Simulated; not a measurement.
# What PBEsol and r²SCAN cost for Sr8Ti7MnO24

The system is a supercell of composition Sr8Ti7MnO24 with a charge of −2 per cell. A run at the r²SCAN level (40 atoms, 1×1×1 shifted k mesh) took 14 s, on one NVIDIA GB200 GPU and 8 threads of an Arm Neoverse V2. Every run below took under a minute.

Cell: 40 atoms, edges of 7.783 Å, angles of 90°, 11.79 Å³ per atom. Single point with forces, populations and analysis of states, computed with an electronic-structure code. Settings: plane waves to 500 eV with PAW; a 1×1×1 shifted k mesh; spin-polarised; symmetry off. r²SCAN took 14 s on one NVIDIA GB200 GPU and 8 threads of an Arm Neoverse V2. Result: gap 0.24 eV, largest force 0.139 eV/Å, net moment 1.00 μB.

Starting cell: 40 atoms, edges of 7.783 Å, angles of 90°, 11.79 Å³ per atom. Its atoms' positions may differ from those above. Relaxation of the atoms, run with an electronic-structure code. Further output: populations. Settings: plane waves to 420 eV with PAW; a 1×1×1 shifted k mesh; spin-polarised; symmetry off. PBEsol took 16 s on one NVIDIA GB200 GPU and 8 threads of an Arm Neoverse V2. Result: gap 0.12 eV, net moment 1.00 μB.

The r²SCAN run was launched with `dft run in.yaml --threads 8 --pin off --max-ram 118750MiB --runs-dir r --events-out ev --progress --plain --backend cuda --devices 0, --max-vram 170GiB`.

Times are wall-clock times, each measured once on a shared host, where other jobs can slow it. Other jobs may have used the GPU too. The times of the program are those of a development build of December 2026. With spin, its times can include a search for a lower state. Gaps lie between the cell's highest filled and lowest empty level on the k mesh. The 1×1×1 mesh is coarse, and a denser one would cost more. Results belong to these settings; their convergence is not shown here.
